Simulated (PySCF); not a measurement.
# Timings for C5H6S: LDA and M06-2X

C5H6S (SMILES C=C(C)C=C=S) has 12 atoms, and is taken here as neutral and with spin multiplicity 1. A run at the M06-2X/def2-TZVP level (228 basis functions) took 24 s in PySCF, on 1 thread of an Arm Neoverse V2. Every run below took under a minute.

Neighbour distances: C–S 1.56 Å, C–C 1.32 to 1.50 Å, C–H 1.09 to 1.10 Å. Single points, computed with PySCF 2.14.0 (with in-house routines). Settings: density fitting. Each one ran with 1 thread of an Arm Neoverse V2.

| Method | Basis | Energy (hartree) | HOMO–LUMO gap (eV) | Dipole (D) | Wall time |
| --- | --- | --- | --- | --- | --- |
| LDA | 6-31+G* (124 functions) | −589.07286 | 1.82 | 0.54 | 8.2 s |
| M06-2X | def2-TZVP (228 functions) | −592.24723 | 5.72 | 0.63 | 24 s |

No ratio is drawn from the two times, since the runs differ in settings.

Times are wall-clock times, each measured once on a shared host, where other jobs can slow it. Results belong to these settings; their convergence is not shown here.
